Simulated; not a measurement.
# Ba2Mo2Te: results and run times by method

The system is a crystal of composition Ba2Mo2Te. A run at the r²SCAN level (5 atoms, 8×8×6 k mesh) finished in 78 s, on 1 thread of an Arm Neoverse V1.

Cell: 5 atoms, space group Cmmm, edges of 7.594, 7.594 and 5.150 Å, angles of 90°, 90° and 149.6°, 30.05 Å³ per atom. Single points with forces and stress, computed with an electronic-structure code. Settings: an 8×8×6 k mesh; no spin polarisation. Each one ran with 1 thread of an Arm Neoverse V1.

| Method | Basis | Gap (eV) | Pressure (GPa) | Largest force (eV/Å) | Wall time | Notes |
| --- | --- | --- | --- | --- | --- | --- |
| PBE | PAW, 420 eV | none | 0.0 | 0.000 | 2.6 min | also bands on a path, DOS, Bader charges, populations and fields on a grid |
| r²SCAN | PAW, 500 eV | none | −0.4 | 0.091 | 78 s |  |

No cost ratio is given, since the runs differ in settings.

The r²SCAN run was launched with `dft run input.yaml --threads 1 --pin off --max-ram 2560MiB --backend cpu --events-out ev --progress --plain --runs-dir out`.

Times are wall-clock times, each measured once on a shared host, where other jobs can slow it. The times of the program are those of a development build of December 2026. Results belong to these settings; their convergence is not shown here.
